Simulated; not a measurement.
# What PBE and HSE06 cost for CuSi7O16

The system is a supercell of composition CuSi7O16. A run at the HSE06 level (24 atoms, 1×1×1 shifted k mesh) needed 60 s, on 8 threads of an Arm Neoverse V1, building on an earlier run. Every run below took under five minutes.

Cell: 24 atoms, edges of 8.726, 8.726 and 7.186 Å, angles of 65.7°, 65.7° and 48.6°, 15.27 Å³ per atom. Single points with forces, computed with an electronic-structure code. Settings: a 1×1×1 shifted k mesh; spin-polarised; total moment held. Hardware for each run: 8 threads of an Arm Neoverse V1.

| Method | Basis | Gap (eV) | Largest force (eV/Å) | Net moment (μB) | Wall time | Notes |
| --- | --- | --- | --- | --- | --- | --- |
| PBE | PAW (an earlier set), 550 eV | 0.48 | 0.007 | 3.00 | 6.7 s |  |
| r²SCAN | PAW (an earlier set), 500 eV | 0.79 | 0.329 | 3.00 | 8.8 s |  |
| HSE06 | PAW (an earlier set), 420 eV | 1.99 | 0.505 | 3.00 | 60 s | started from an earlier run; also populations, field gradients and analysis of states |

No ratio to PBE is drawn for r²SCAN or HSE06, since the runs differ in settings.

The HSE06 run was launched with `dft run input.yaml --threads 8 --pin off --max-ram 19783MiB --backend cpu --events-out ev --progress --plain --runs-dir out`.

Each time is the wall time of a single run on a host shared with other jobs, which makes it rough. The times of the program are those of a development build of December 2026. With spin, its times can include a search for a lower state. Gaps lie between the cell's highest filled and lowest empty level on the k mesh. The 1×1×1 mesh is coarse, and a denser one would cost more. Results belong to these settings; their convergence is not shown here.
